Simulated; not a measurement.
CH3Cl2NOW at 2 levels of theory: results, times and hardware

CH3Cl2NOW has 9 atoms, and is taken here as neutral and with spin multiplicity 1. A run at the CCSD(T)/def2-SVP level (125 basis functions) finished in 47 s, on 2 threads of an Arm Neoverse V2. Every run below took under a minute.

Neighbour distances include: W–Cl 2.32 to 2.33 Å, W–O 1.68 Å, W–N 1.91 Å, C–N 1.25 Å. Single points, run with an electronic-structure code. Settings: core potential. Hardware for each run: 2 threads of an Arm Neoverse V2.

Method   Basis                       Energy (hartree)  Correlation energy (hartree)  Wall time  Notes
MP2      def2-TZVPP (275 functions)  −1156.02494       −1.50925                      17 s       13 frozen orbitals
CCSD(T)  def2-SVP (125 functions)    −1155.14758       −1.18779                      47 s       13 frozen orbitals

No cost ratio is given, since the runs differ in settings.

The CCSD(T)/def2-SVP run was launched with:
    dft run input.yaml --threads 2 --pin off --max-ram 5220MiB --events-out events.jsonl --progress --plain --runs-dir runs

Each time is the wall time of a single run on a host shared with other jobs, which makes it rough. The times of the program are those of a development build of December 2026. Unless noted, its times include a search for a lower state from other starts. The results hold for the settings shown, and need not be converged.
